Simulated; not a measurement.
# How long does HSE06 take for TaZn15Si16P32?

The system is a supercell of composition TaZn15Si16P32 with a charge of +1 per cell. A run at the HSE06 level (64 atoms, 1×1×1 shifted k mesh) needed 20 s, on one NVIDIA GB200 GPU and 8 threads of an Arm Neoverse V2. Every run below took under a minute.

Cell: 64 atoms, edges of 10.705, 10.705 and 10.445 Å, angles of 90°, 18.70 Å³ per atom. Single point with forces, populations and analysis of states, computed with an electronic-structure code. Settings: plane waves to 420 eV with PAW; a 1×1×1 shifted k mesh; no spin polarisation; symmetry off. HSE06 took 20 s on one NVIDIA GB200 GPU and 8 threads of an Arm Neoverse V2. Result: gap 0.81 eV, largest force 0.363 eV/Å.

Starting cell: 64 atoms, edges of 10.705, 10.705 and 10.445 Å, angles of 90°, 18.70 Å³ per atom. Its atoms' positions may differ from those above. Relaxation of the atoms, run with an electronic-structure code. Further output: populations. Settings: plane waves to 420 eV with PAW; a 1×1×1 shifted k mesh; no spin polarisation; symmetry off. PBEsol took 3.9 s on one NVIDIA GB200 GPU and 8 threads of an Arm Neoverse V2. Result: gap 0.03 eV.

The HSE06 run was launched with `dft run in.yaml --threads 8 --pin off --max-ram 118750MiB --runs-dir r --events-out ev --progress --plain --backend cuda --devices 0, --max-vram 170GiB`.

Times are wall-clock times, each measured once on a host shared with other jobs, which makes it rough. Other jobs may have used the GPU too. The program was a development build of December 2026, and later builds may differ in speed. Gaps lie between the cell's highest filled and lowest empty level on the k mesh. The results hold for the settings shown, and need not be converged.
